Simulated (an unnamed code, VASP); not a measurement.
# The cost of calculations on NaAlSe2

The system is a crystal of composition NaAlSe2. A run at the G₀W₀@PBE level (4 atoms, 4×4×4 k mesh) took 24 min in the unnamed code, on 2 threads of an Arm Neoverse V1.

Cell: 4 atoms, space group R-3m, edges of 7.212 Å, angles of 30.1°, 20.96 Å³ per atom. Single points, run with the unnamed code. Settings: no spin polarisation.

| Method | Basis | k mesh | Gap (eV) | Pressure (GPa) | Largest force (eV/Å) | Wall time | Hardware | Notes |
| --- | --- | --- | --- | --- | --- | --- | --- | --- |
| PBE | PAW, 420 eV | 8×8×8 | 1.63 | 1.4 | 0.068 | 5.6 s | 2 threads, Arm Neoverse V1 | also forces, stress and bands on a path |
| r²SCAN | PAW, 500 eV | 6×6×6 | 2.17 | 0.0 | 0.005 | 5.6 s | 2 threads, Arm Neoverse V1 | also forces and stress |
| HSE06 | PAW, 420 eV | 4×4×4 | 2.54 | −0.1 | 0.161 | 42 s | 4 threads, Arm Neoverse V2 | also forces, stress and bands on a path |
| HSE06 | PAW, 420 eV | 6×6×6 | 2.46 | −0.3 | 0.119 | 5.5 min | 2 threads, Arm Neoverse V1 | also forces, stress, bands on a path and fields on a grid |
| PBE0 | PAW, 420 eV | 6×6×6 | 3.15 | −0.3 | 0.118 | 5.3 min | 2 threads, Arm Neoverse V1 | also forces, stress and bands on a path |
| G₀W₀@HSE06 | PAW, 420 eV | 4×4×4 | 3.23 | – | – | 9.6 min | 2 threads, Arm Neoverse V1 | 315 empty bands; screening to 140 eV; contour deformation |
| G₀W₀@LDA | PAW, 420 eV | 4×4×4 | 2.73 | – | – | 5.7 min | 2 threads, Arm Neoverse V1 | 315 empty bands; screening to 140 eV; contour deformation |
| G₀W₀@PBE | PAW, 420 eV | 4×4×4 | 2.90 | – | – | 24 min | 2 threads, Arm Neoverse V1 | 621 empty bands; screening to 220 eV; contour deformation |

No ratio to PBE is drawn for the higher levels, since the runs differ in hardware or settings. The 3.23 eV of G₀W₀@HSE06 is a quasiparticle gap; its starting point has 2.54 eV.

The cell is the same as above. Single points with forces and stress, computed with VASP 6.6.1. Settings: no spin polarisation.

| Method | Basis | k mesh | Gap (eV) | Pressure (GPa) | Largest force (eV/Å) |
| --- | --- | --- | --- | --- | --- |
| PBE | PAW (Al, Na_pv, Se), 500 eV | 8×8×8 | 1.62 | 1.5 | 0.072 |
| r²SCAN | PAW (Al, Na_pv, Se), 550 eV | 8×8×8 | 2.15 | −0.1 | 0.000 |
| HSE06 | PAW (Al, Na_pv, Se), 400 eV | 4×4×4 | 2.54 | −0.3 | 0.177 |

Starting cell: 4 atoms, space group R-3m, edges of 7.304 Å, angles of 30°, 21.53 Å³ per atom. Relaxations of cell and atoms, run with the unnamed code. Settings: an 8×8×8 k mesh; no spin polarisation. Hardware for each run: 2 threads of an Arm Neoverse V1.

| Method | Basis | Relaxed volume (Å³/atom) | Gap (eV) | Wall time |
| --- | --- | --- | --- | --- |
| LDA | PAW, 420 eV | 20.03 | 1.51 | 18 s |
| r²SCAN | PAW, 500 eV | 20.96 | 2.15 | 48 s |

No cost ratio is given, since the runs differ in settings.

The G₀W₀@PBE run was launched with `dft run input.yaml --threads 2 --pin off --max-ram 2211MiB --backend cpu --events-out ev --progress --plain --runs-dir out`.

Each time is the wall time of a single run on a host shared with other jobs, which makes it rough. The unnamed code was a development build of December 2026, and later builds may differ in speed. Gaps are read on the k mesh, which can miss the band edges. The results hold for the settings shown, and need not be converged.
